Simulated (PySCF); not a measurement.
# What HF and CCSD(T) cost for H2S

H2S has 3 atoms, and is taken here with a charge of −1 and with spin multiplicity 2. A run at the CCSD(T)/aug-cc-pVTZ level (96 basis functions) finished in 47 s in PySCF, on 1 thread of an Arm Neoverse V1. Every run below took under a minute.

Neighbour distances: S–H 1.35 Å. Single points, run with PySCF 2.14.0 (with in-house routines). Settings: unrestricted. Hardware for each run: 1 thread of an Arm Neoverse V1.
- HF (aug-cc-pVTZ, 96 functions; density fitting): 0.19 s; energy −398.68572 hartree
- CAM-B3LYP-D3(BJ) (ma-def2-TZVP, 53 functions; density fitting): 0.79 s; energy −399.35409 hartree
- MP2 (aug-cc-pVTZ, 96 functions; 5 frozen orbitals): 2.1 s; energy −398.88791 hartree, correlation energy −0.20240 hartree
- CCSD(T) (aug-cc-pVTZ, 96 functions; 5 frozen orbitals): 47 s; energy −398.92122 hartree, correlation energy −0.23572 hartree

No ratio to HF/aug-cc-pVTZ is drawn for CAM-B3LYP-D3(BJ)/ma-def2-TZVP, MP2/aug-cc-pVTZ or CCSD(T)/aug-cc-pVTZ, since the runs differ in settings. The highest filled level lies above zero in at least one run, where the extra charge is then held only by the finite basis. MP2/aug-cc-pVTZ gives 86 % of the correlation energy of CCSD(T)/aug-cc-pVTZ.

Times are wall-clock times, each measured once on a shared host, where other jobs can slow it. The results hold for the settings shown, and need not be converged.
